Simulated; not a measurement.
CH6GeO: results and run times by method

CH6GeO has 9 atoms, and is taken here as neutral and with spin multiplicity 1. A run at the CCSD(T)/def2-TZVPP level (194 basis functions) took 6.5 s, on 8 threads of an Intel Xeon 6975P-C (Granite Rapids).

Neighbour distances include: Ge–O 1.79 Å, Ge–C 1.94 Å, Ge–H 1.55 Å, O–H 0.96 Å. The geometry need not be a minimum. Single points, computed with an electronic-structure code. Each run used 8 threads of an Intel Xeon 6975P-C (Granite Rapids).

Method     Basis                       Energy (hartree)  Correlation energy (hartree)  HOMO–LUMO gap (eV)  Wall time  Notes
LDA        def2-TZVPP (194 functions)  −2189.90493       –                             –                   0.30 s
PBE-D4     def2-TZVPP (194 functions)  −2193.56036       –                             –                   0.50 s
B97M-V     def2-TZVPP (194 functions)  −2193.60870       –                             –                   1.3 s
r²SCAN-D4  def2-TZVPP (194 functions)  −2193.94558       –                             –                   0.75 s
B3LYP-D4   def2-TZVPP (194 functions)  −2194.07934       –                             –                   0.60 s
PBE0-D4    def2-TZVPP (194 functions)  −2193.62554       –                             8.70                0.60 s
ωB97M-V    def2-TZVPP (194 functions)  −2193.84240       –                             –                   1.5 s
B2PLYP     def2-TZVPP (194 functions)  −2193.55928       –                             –                   0.90 s     11 frozen orbitals
MP2        def2-QZVPP (383 functions)  −2192.69989       −0.98364                      –                   3.8 s      11 frozen orbitals
RPA@PBE    def2-TZVPP (194 functions)  −2192.72649       −1.10851                      –                   1.1 s      11 frozen orbitals
CCSD(T)    def2-TZVPP (194 functions)  −2192.40569       −0.73752                      –                   6.5 s      11 frozen orbitals

At the same numerical settings on the same kind of machine, ωB97M-V/def2-TZVPP took about 1.2 times as long as B97M-V/def2-TZVPP, RPA@PBE/def2-TZVPP about 0.81 times and CCSD(T)/def2-TZVPP about 5.0 times. A ratio under one can come from fewer iterations or a quieter host. No ratio to B97M-V/def2-TZVPP is drawn for the other higher levels, because of different settings or a very short run.

The CCSD(T)/def2-TZVPP run was launched with:
    dft run in.yaml --threads 8 --pin off --events-out ev --progress --plain --max-ram 19148MiB

Times are wall-clock times, each measured once on a host shared with other jobs, which makes it rough. The program was a development build of December 2026, and later builds may differ in speed. Unless noted, its times include a search for a lower state from other starts. Results belong to these settings; their convergence is not shown here.
